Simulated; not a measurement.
# C4H8Cl at 2 levels of theory: results, times and hardware

C4H8Cl (SMILES [CH2]C(Cl)CC) has 13 atoms, and is taken here as neutral and with spin multiplicity 2. A run at the r²SCAN-D4/def2-SVP level (114 basis functions) finished in 11 s, on 2 threads of an Intel Xeon at 2.5 GHz (Skylake/Cascade Lake).

Neighbour distances: C–Cl 1.93 Å, C–C 1.43 to 1.53 Å, C–H 1.07 to 1.09 Å. Single points, computed with an electronic-structure code. Settings: unrestricted. Each one ran with 2 threads of an Intel Xeon at 2.5 GHz (Skylake/Cascade Lake).
- r²SCAN-D4 (def2-SVP, 114 functions; no search from other starts): 11 s; energy −616.99797 hartree
- HF (STO-3G, 37 functions): 1.7 s; energy −608.81869 hartree

No cost ratio is given, since the runs differ in settings.

The r²SCAN-D4/def2-SVP run was launched with `dft run input.yaml --threads 2 --pin off --max-ram 4350MiB --events-out events.jsonl --progress --plain --runs-dir runs`.

Each time is the wall time of a single run on a shared host, where other jobs can slow it. The times of the program are those of a development build of December 2026. Unless noted, its times include a search for a lower state from other starts. The results hold for the settings shown, and need not be converged.
